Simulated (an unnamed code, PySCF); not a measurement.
# Timings for C6H9NSi: CCSD(T) and more

C6H9NSi (SMILES C=Cc1ccn([SiH3])c1) has 17 atoms, and is taken here as neutral and with spin multiplicity 1. A run at the CCSD(T)/def2-SVP level (161 basis functions) needed 96 s in the unnamed code, on 2 threads of an Arm Neoverse V2.

Neighbour distances include: Si–N 1.75 Å, C–N 1.37 Å, C–C 1.33 to 1.44 Å, Si–H 1.46 to 1.47 Å. NMR calculations with field gradients, run with PySCF 2.14.0 (with in-house routines). Settings: density fitting. Hardware for each run: 1 thread of an Arm Neoverse N1.
- PBE (ANO-RCC-VDZP, 161 functions; also a triplet excitation): mean C shielding 68.3 ppm, mean H shielding 25.65 ppm, HOMO–LUMO gap 4.00 eV
- PBE0 (pcSseg-1, 188 functions; also fields on a grid): mean C shielding 60.4 ppm, mean H shielding 25.80 ppm, HOMO–LUMO gap 5.85 eV

Another geometry was used too. Neighbour distances include: Si–N 1.77 Å, C–N 1.38 to 1.39 Å, C–C 1.34 to 1.46 Å, Si–H 1.49 Å. Single points, run with the unnamed code. Each run used 2 threads of an Arm Neoverse V2.
- MP2 (def2-TZVPP, 385 functions; 12 frozen orbitals): 26 s; energy −577.21528 hartree, correlation energy −1.28606 hartree
- CCSD(T) (def2-SVP, 161 functions; 12 frozen orbitals): 96 s; energy −576.67547 hartree, correlation energy −1.16426 hartree

No ratio is drawn from the two times, since the runs differ in settings.

Another geometry was used too. Neighbour distances include: Si–N 1.75 Å, C–N 1.37 Å, C–C 1.33 to 1.45 Å, Si–H 1.46 to 1.47 Å. Single point, run with the unnamed code. Settings: def2-SVP (161 functions); no search from other starts. r²SCAN-D4 took 4.8 s on 2 threads of an Arm Neoverse V2. Result: energy −577.77871 hartree, HOMO–LUMO gap 4.05 eV.

The CCSD(T)/def2-SVP run was launched with `dft run input.yaml --threads 2 --pin off --max-ram 5220MiB --events-out events.jsonl --progress --plain --runs-dir runs`.

Each time is the wall time of a single run on a host shared with other jobs, which makes it rough. The unnamed code was a development build of December 2026, and later builds may differ in speed. Unless noted, its times include a search for a lower state from other starts. The results hold for the settings shown, and need not be converged.
